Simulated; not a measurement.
# C5H12S at 4 levels of theory: results, times and hardware

C5H12S (SMILES CCCC(C)S) has 18 atoms, and is taken here as neutral and with spin multiplicity 1. A run at the CCSD(T)/def2-SVP level (148 basis functions) needed 18 s, on 4 threads of an Intel Xeon Platinum 8488C (Sapphire Rapids). Every run below took under five minutes.

Neighbour distances: C–S 1.85 Å, C–C 1.53 to 1.54 Å, S–H 1.36 Å, C–H 1.10 to 1.11 Å. Single points, run with an electronic-structure code. Each one ran with 4 threads of an Intel Xeon Platinum 8488C (Sapphire Rapids).
- MP2 (def2-TZVPP, 365 functions; 10 frozen orbitals): 7.8 s; energy −595.00989 hartree, correlation energy −1.06523 hartree
- CCSD(T) (def2-SVP, 148 functions; 10 frozen orbitals): 18 s; energy −594.57099 hartree, correlation energy −0.97507 hartree

No ratio is drawn from the two times, since the runs differ in settings.

Another geometry was used too. Neighbour distances: C–S 1.84 Å, C–C 1.52 to 1.53 Å, S–H 1.33 Å, C–H 1.09 Å. Single point, computed with an electronic-structure code. Settings: def2-SVP (148 functions); no search from other starts. r²SCAN-D4 took 1.3 s on 4 threads of an Intel Xeon Platinum 8488C (Sapphire Rapids). Result: energy −595.53138 hartree.

Neighbour distances at the start: C–S 1.79 Å, C–C 1.46 to 1.64 Å, S–H 1.33 Å, C–H 1.08 to 1.14 Å. Geometry optimisation, run with an electronic-structure code. Settings: 6-31G (82 functions). PBE-D4 took 94 s on 1 thread of an Intel Xeon at 2.5 GHz (Skylake/Cascade Lake). Result: energy −595.41943 hartree, dipole 2.14 D.

The CCSD(T)/def2-SVP run was launched with `dft run input.yaml --threads 4 --pin off --max-ram 8700MiB --events-out events.jsonl --progress --plain --runs-dir runs`.

Times are wall-clock times, each measured once on a shared host, where other jobs can slow it. The program was a development build of December 2026, and later builds may differ in speed. Unless noted, its times include a search for a lower state from other starts. The results hold for the settings shown, and need not be converged.
